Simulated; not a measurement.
# ZnSiPH2: results and run times by method

ZnSiPH2 has 5 atoms, and is taken here with a charge of +1 and with spin multiplicity 3, which need not be its ground state. A run at the PBE0/def2-TZVPD level (155 basis functions) took 63 s, on 1 thread of an AMD EPYC (Zen 3). Every run below took under five minutes.

Neighbour distances: Zn–P 2.23 Å, Si–P 2.11 Å, Si–H 1.48 Å. Single point, run with an electronic-structure code. Settings: def2-TZVPD (155 functions); unrestricted. PBE0 took 63 s on 1 thread of an AMD EPYC (Zen 3). Result: energy −2410.59708 hartree.

Another geometry was used too. Neighbour distances: Zn–P 2.28 Å, Si–P 2.14 Å, Si–H 1.46 Å. Single point, run with an electronic-structure code. Settings: def2-SVP (77 functions); unrestricted; no search from other starts. r²SCAN-D4 took 14 s on 1 thread of an AMD EPYC (Zen 3). Result: energy −2410.55293 hartree.

The PBE0/def2-TZVPD run was launched with `dft run input.yaml --threads 1 --pin off --max-ram 2610MiB --events-out events.jsonl --progress --plain --runs-dir runs`.

Times are wall-clock times, each measured once on a host shared with other jobs, which makes it rough. The times of the program are those of a development build of December 2026. Unless noted, its times include a search for a lower state from other starts. The results hold for the settings shown, and need not be converged.
